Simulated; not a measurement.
# NaBaPO4 at 2 levels of theory: results, times and hardware

The system is a periodic cell of composition NaBaPO4. A run at the r²SCAN level (28 atoms, 3×4×2 k mesh) needed 3.0 min, on 1 thread of an Arm Neoverse V1.

Cell: 28 atoms, space group Pnma, edges of 7.727, 5.534 and 10.261 Å, angles of 90°, 15.67 Å³ per atom. Single points with forces, stress, populations and field gradients, run with an electronic-structure code. Settings: a 3×4×2 k mesh; no spin polarisation. Each one ran with 1 thread of an Arm Neoverse V1.
- PBE (plane waves to 420 eV with PAW): 96 s; gap 4.18 eV, pressure −0.1 GPa, largest force 0.190 eV/Å
- r²SCAN (plane waves to 500 eV with PAW): 3.0 min; gap 4.81 eV, pressure −3.4 GPa, largest force 0.492 eV/Å

No ratio is drawn from the two times, since the runs differ in settings.

The r²SCAN run was launched with `dft run input.yaml --threads 1 --pin off --max-ram 2560MiB --backend cpu --events-out ev --progress --plain --runs-dir out`.

Times are wall-clock times, each measured once on a shared host, where other jobs can slow it. The program was a development build of December 2026, and later builds may differ in speed. Gaps are read on the k mesh, which can miss the band edges. The results hold for the settings shown, and need not be converged.
